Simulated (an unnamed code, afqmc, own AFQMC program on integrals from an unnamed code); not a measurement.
# BSiH3 at 11 levels of theory: results, times and hardware

BSiH3 has 5 atoms, and is taken here with a charge of +1 and with spin multiplicity 2. A run at the CCSDT(Q)/cc-pVTZ level (106 basis functions) finished in 13 s in the unnamed code, on one NVIDIA H100 GPU and 2 threads of an AMD EPYC 7R13 (Zen 3).

Neighbour distances: B–Si 1.82 Å, Si–H 1.71 Å, B–H 1.18 to 1.32 Å. Single points, computed with the unnamed code. Settings: unrestricted.

| Method | Basis | Energy (hartree) | Correlation energy (hartree) | Wall time | Hardware | Notes |
| --- | --- | --- | --- | --- | --- | --- |
| PBE | cc-pVTZ (106 functions) | −315.55413 | – | 1.9 s | 1 × NVIDIA H100 + 2 threads, AMD EPYC 7R13 (Zen 3) |  |
| r²SCAN | cc-pVTZ (106 functions) | −315.70284 | – | 1.7 s | 1 × NVIDIA H100 + 2 threads, AMD EPYC 7R13 (Zen 3) | also forces |
| HF | cc-pVTZ (106 functions) | −314.99508 | – | 0.92 s | 1 thread, AMD EPYC 7R13 (Zen 3) |  |
| B3LYP | cc-pVTZ (106 functions) | −315.77555 | – | 1.7 s | 1 × NVIDIA H100 + 2 threads, AMD EPYC 7R13 (Zen 3) |  |
| BHLYP | cc-pVTZ (106 functions) | −315.73484 | – | 2.3 s | 1 × NVIDIA H100 + 2 threads, AMD EPYC 7R13 (Zen 3) |  |
| ωB97M-V | cc-pVTZ (106 functions) | −315.70578 | – | 2.6 s | 1 × NVIDIA H100 + 2 threads, AMD EPYC 7R13 (Zen 3) | also forces |
| B2PLYP | cc-pVTZ (106 functions) | −315.59614 | – | 2.0 s | 1 × NVIDIA H100 + 2 threads, AMD EPYC 7R13 (Zen 3) | 6 frozen orbitals |
| RPA@PBE | cc-pVTZ (106 functions) | −315.36375 | −0.39104 | 3.5 s | 1 × NVIDIA H100 + 2 threads, AMD EPYC 7R13 (Zen 3) | 6 frozen orbitals |
| CCSD(T) | cc-pVTZ (106 functions) | −315.22481 | −0.22972 | 3.8 s | 1 × NVIDIA H100 + 2 threads, AMD EPYC 7R13 (Zen 3) | 6 frozen orbitals; also forces |
| CCSD(T) | def2-QZVPPD (238 functions) | −315.24184 | −0.23956 | 16 s | 1 × NVIDIA H100 + 1 thread, AMD EPYC 7R13 (Zen 3) | 6 frozen orbitals |
| CCSDT(Q) | cc-pVTZ (106 functions) | −315.22660 | −0.23151 | 13 s | 1 × NVIDIA H100 + 2 threads, AMD EPYC 7R13 (Zen 3) | 6 frozen orbitals |

No ratio to PBE/cc-pVTZ is drawn for the higher levels, because of different hardware or settings or searches for a lower state. CCSDT(Q)/cc-pVTZ lies 1.79 millihartree below CCSD(T)/cc-pVTZ.

The geometry is the same as above. Single point, run with afqmc (an in-house AFQMC program). Settings: aug-cc-pVDZ (77 functions); unrestricted; 9 correlated electrons; integrals made beforehand. AFQMC/CISD (phaseless, with the CISD trial state; statistical error 0.17 millihartree) result: energy −315.17921 hartree.

The CCSDT(Q)/cc-pVTZ run was launched with `dft run in.yaml --threads 2 --pin off --events-out ev --progress --plain --max-ram 16896MiB --backend cuda --devices 0, --max-vram 18GiB`.

Times are wall-clock times, each measured once on a host shared with other jobs, which makes it rough. Other jobs may have used the GPU too. The unnamed code was a development build of December 2026, and later builds may differ in speed. Unless noted, its times include a search for a lower state from other starts. The results hold for the settings shown, and need not be converged.
